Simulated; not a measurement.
# InAlN2H5F at 2 levels of theory: results, times and hardware

InAlN2H5F has 10 atoms, and is taken here as neutral and with spin multiplicity 1. A run at the r²SCAN-D4/def2-SVP level (111 basis functions) needed 1.9 s, on 2 threads of an Intel Xeon Platinum 8259CL (Cascade Lake).

Neighbour distances include: In–Al 3.18 Å, In–N 2.21 Å, Al–F 1.70 Å, Al–N 1.76 to 1.78 Å. No bond of normal length joins InAlN2H3F, H and H, which come within 0.80 Å. Single points, run with an electronic-structure code. Hardware for each run: 2 threads of an Intel Xeon Platinum 8259CL (Cascade Lake).

| Method | Basis | Energy (hartree) | HOMO–LUMO gap (eV) | Wall time | Notes |
| --- | --- | --- | --- | --- | --- |
| r²SCAN-D4 | def2-SVP (111 functions) | −644.75490 | 3.93 | 1.9 s | no search from other starts; core potential |
| HF | STO-3G (56 functions) | −6130.34038 | – | 0.77 s |  |

No ratio is drawn from the two times, since the runs differ in settings.

The r²SCAN-D4/def2-SVP run was launched with `dft run input.yaml --threads 2 --pin off --max-ram 4350MiB --events-out events.jsonl --progress --plain --runs-dir runs`.

Times are wall-clock times, each measured once on a shared host, where other jobs can slow it. The times of the program are those of a development build of December 2026. Unless noted, its times include a search for a lower state from other starts. The results hold for the settings shown, and need not be converged.
